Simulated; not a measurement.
# What BLYP and PBE0 cost for AlH3O2

AlH3O2 has 6 atoms, and is taken here as neutral and with spin multiplicity 1. A geometry optimisation at the PBE0-D4/def2-SVP level (61 basis functions) needed 22 s, on 1 thread of an Arm Neoverse V2. Every run below took under a minute.

Neighbour distances at the start: Al–O 1.69 Å, O–H 0.95 to 0.98 Å. No bond of normal length joins AlHO and H2O, which come within 2.76 Å. Geometry optimisation, computed with an electronic-structure code. Settings: def2-SVP (61 functions). PBE0-D4 took 22 s on 1 thread of an Arm Neoverse V2. Result: energy −394.25577 hartree, dipole 2.92 D.

Neighbour distances at the start: Al–O 1.70 Å, O–H 0.97 to 0.99 Å. No bond of normal length joins AlHO and H2O, which come within 2.76 Å. Geometry optimisation, run with an electronic-structure code. Settings: def2-SVP (61 functions). BLYP-D4 took 25 s on 1 thread of an Intel Xeon Platinum 8259CL (Cascade Lake). Result: energy −394.51156 hartree, dipole 2.54 D.

The PBE0-D4 run was launched with `dft run input.yaml --threads 1 --pin off --max-ram 2048MiB --backend cpu --events-out ev --progress --plain --runs-dir out`.

Times are wall-clock times, each measured once on a host shared with other jobs, which makes it rough. The program was a development build of December 2026, and later builds may differ in speed. Unless noted, its times include a search for a lower state from other starts. The results hold for the settings shown, and need not be converged.
